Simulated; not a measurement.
The cost of calculations on GeH2SO

GeH2SO has 5 atoms, and is taken here as neutral and with spin multiplicity 1. A run at the CCSD(T)/def2-TZVPP level (149 basis functions) needed 26 s, on 2 threads of an Arm Neoverse V1.

Neighbour distances: Ge–S 2.04 Å, O–H 0.96 to 0.97 Å. No bond of normal length joins H2O and GeS, which come within 2.47 Å. Single points, computed with an electronic-structure code. Settings: def2-TZVPP (149 functions). Hardware for each run: 2 threads of an Arm Neoverse V1.

Method     Energy (hartree)  Correlation energy (hartree)  HOMO–LUMO gap (eV)  Wall time  Notes
PBE-D4     −2551.15547       –                             –                   1.5 s
r²SCAN-D4  −2551.63615       –                             –                   3.5 s
B3LYP-D4   −2551.78463       –                             –                   2.1 s
PBE0-D4    −2551.23117       –                             5.13                2.0 s
ωB97M-V    −2551.55185       –                             –                   7.0 s
CCSD(T)    −2549.70965       −0.70187                      –                   26 s       15 frozen orbitals

At the same numerical settings on the same kind of machine, r²SCAN-D4 took about 2.3 times as long as PBE-D4, ωB97M-V about 4.6 times and CCSD(T) about 17 times.

The CCSD(T) run was launched with:
    dft run in.yaml --threads 2 --pin off --events-out ev --progress --plain --max-ram 4352MiB

Times are wall-clock times, each measured once on a host shared with other jobs, which makes it rough. The times of the program are those of a development build of December 2026. Unless noted, its times include a search for a lower state from other starts. Results belong to these settings; their convergence is not shown here.
